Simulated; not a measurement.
# Timings for COSSi: HF and r²SCAN

COSSi (SMILES O=C=[Si]=S) has 4 atoms, and is taken here as neutral and with spin multiplicity 1. A run at the r²SCAN-D4/def2-SVP level (64 basis functions) needed 0.72 s, on 2 threads of an Arm Neoverse V2. Every run below took under ten seconds.

Neighbour distances: Si–S 1.99 Å, Si–C 2.20 Å, C–O 1.16 Å. Single points, computed with an electronic-structure code. Hardware for each run: 2 threads of an Arm Neoverse V2.
- r²SCAN-D4 (def2-SVP, 64 functions; no search from other starts): 0.72 s; energy −800.55290 hartree
- HF (STO-3G, 28 functions): 0.10 s; energy −789.91213 hartree

No ratio is drawn from the two times, since the runs differ in settings.

The r²SCAN-D4/def2-SVP run was launched with `dft run input.yaml --threads 2 --pin off --max-ram 4350MiB --events-out events.jsonl --progress --plain --runs-dir runs`.

Each time is the wall time of a single run on a host shared with other jobs, which makes it rough. The program was a development build of December 2026, and later builds may differ in speed. Unless noted, its times include a search for a lower state from other starts. Results belong to these settings; their convergence is not shown here.
